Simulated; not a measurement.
# The cost of calculations on Li2Al5

Li2Al5 has 7 atoms, and is taken here as neutral and with spin multiplicity 2. A run at the RPA@PBE/def2-TZVP level (213 basis functions) needed 19 s, on 4 threads of an Arm Neoverse N1, building on an earlier run.

Neighbour distances: Al–Al 2.55 to 2.83 Å, Li–Al 2.70 to 2.87 Å. Single points, computed with an electronic-structure code. Settings: unrestricted; no search from other starts. Each one ran with 4 threads of an Arm Neoverse N1.

| Method | Basis | Energy (hartree) | Correlation energy (hartree) | Wall time | Notes |
| --- | --- | --- | --- | --- | --- |
| PBE-D4 | def2-TZVP (213 functions) | −1226.54138 | – | 17 s | started from an earlier run |
| r²SCAN-D4 | def2-TZVP (213 functions) | −1227.09102 | – | 76 s | started from an earlier run |
| HF | 6-31G (83 functions) | −1224.29920 | – | 4.7 s |  |
| BHLYP-D4 | def2-TZVP (213 functions) | −1227.19702 | – | 52 s | started from an earlier run |
| LC-ωPBE | def2-TZVP (213 functions) | −1226.70023 | – | 53 s | started from an earlier run |
| PBE0-D4 | def2-TZVP (213 functions) | −1226.63904 | – | 45 s | started from an earlier run |
| PBE-QIDH | def2-SVP (108 functions) | −1225.68833 | – | 20 s | 25 frozen orbitals |
| RPA@PBE | def2-TZVP (213 functions) | −1225.24516 | −0.86488 | 19 s | 25 frozen orbitals; started from an earlier run |

No ratio to PBE-D4/def2-TZVP is drawn for the higher levels, because of different settings or a start from an earlier run. ⟨S²⟩ of the unrestricted determinant reaches 2.28, against 0.75 for a pure spin state.

The RPA@PBE/def2-TZVP run was launched with `dft run in.yaml --threads 4 --pin off --events-out ev --progress --plain --max-ram 4787MiB`.

Each time is the wall time of a single run on a host shared with other jobs, which makes it rough. The program was a development build of December 2026, and later builds may differ in speed. Results belong to these settings; their convergence is not shown here.
